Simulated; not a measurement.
# How long does CCSD(T) take for CH5AlF2Si?

CH5AlF2Si has 10 atoms, and is taken here as neutral and with spin multiplicity 1. A run at the CCSD(T)/def2-TZVPP level (247 basis functions) took 82 s, on 4 threads of an AMD EPYC 7R13 (Zen 3). Every run below took under five minutes.

Neighbour distances include: Al–Si 2.45 Å, Al–F 1.99 Å, Al–C 1.97 Å, C–F 1.33 to 1.54 Å. Single points, computed with an electronic-structure code. Each one ran with 4 threads of an AMD EPYC 7R13 (Zen 3).

| Method | Basis | Energy (hartree) | Correlation energy (hartree) | HOMO–LUMO gap (eV) | Dipole (D) | Wall time | Notes |
| --- | --- | --- | --- | --- | --- | --- | --- |
| PBE-D4 | def2-TZVPP (247 functions) | −772.28172 | – | 4.41 | 1.08 | 1.7 s | also forces |
| r²SCAN-D4 | def2-TZVPP (247 functions) | −772.64855 | – | 4.95 | 1.14 | 2.8 s | also forces |
| PBE0-D4 | def2-TZVPP (247 functions) | −772.33422 | – | 6.38 | – | 2.0 s |  |
| ωB97M-V | def2-TZVPP (247 functions) | −772.69203 | – | 10.05 | 1.16 | 7.0 s | also forces |
| ωB97X-V | def2-TZVPP (247 functions) | −772.64418 | – | 10.59 | – | 4.8 s |  |
| B2PLYP | def2-TZVPP (247 functions) | −772.42354 | – | – | – | 3.6 s | 13 frozen orbitals |
| MP2 | def2-QZVPP (461 functions) | −771.56109 | −0.94370 | – | – | 14 s | 13 frozen orbitals |
| CCSD(T) | def2-TZVPP (247 functions) | −771.53507 | −0.94468 | – | – | 82 s | 13 frozen orbitals |

With matching settings and hardware, r²SCAN-D4/def2-TZVPP took about 1.6 times as long as PBE-D4/def2-TZVPP, and ωB97M-V/def2-TZVPP about 4.1 times. No ratio to PBE-D4/def2-TZVPP is drawn for the other higher levels, since the runs differ in settings.

The CCSD(T)/def2-TZVPP run was launched with `dft run in.yaml --threads 4 --pin off --events-out ev --progress --plain --max-ram 10444MiB`.

Times are wall-clock times, each measured once on a host shared with other jobs, which makes it rough. The times of the program are those of a development build of December 2026. Unless noted, its times include a search for a lower state from other starts. The results hold for the settings shown, and need not be converged.
